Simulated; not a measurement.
# The cost of calculations on B3H9

B3H9 has 12 atoms, and is taken here with a charge of +1 and with spin multiplicity 2. A run at the PBE0-D4/def2-TZVP level (147 basis functions) needed 3.8 s, on 4 threads of an Arm Neoverse V1, building on an earlier run. Every run below took under ten seconds.

Neighbour distances: B–B 1.91 to 1.92 Å, B–H 1.19 to 1.32 Å. Single points, run with an electronic-structure code. Settings: def2-TZVP (147 functions); unrestricted; no search from other starts; started from an earlier run. Each one ran with 4 threads of an Arm Neoverse V1.

| Method | Energy (hartree) | Wall time |
| --- | --- | --- |
| PBE-D4 | −79.37163 | 1.8 s |
| r²SCAN-D4 | −79.45126 | 3.0 s |
| PBE0-D4 | −79.38579 | 3.8 s |

No ratio to PBE-D4 is drawn for r²SCAN-D4 or PBE0-D4, because of a start from an earlier run.

The PBE0-D4 run was launched with `dft run in.yaml --threads 4 --pin off --events-out ev --progress --plain --max-ram 3916MiB`.

Times are wall-clock times, each measured once on a host shared with other jobs, which makes it rough. The times of the program are those of a development build of December 2026. The results hold for the settings shown, and need not be converged.
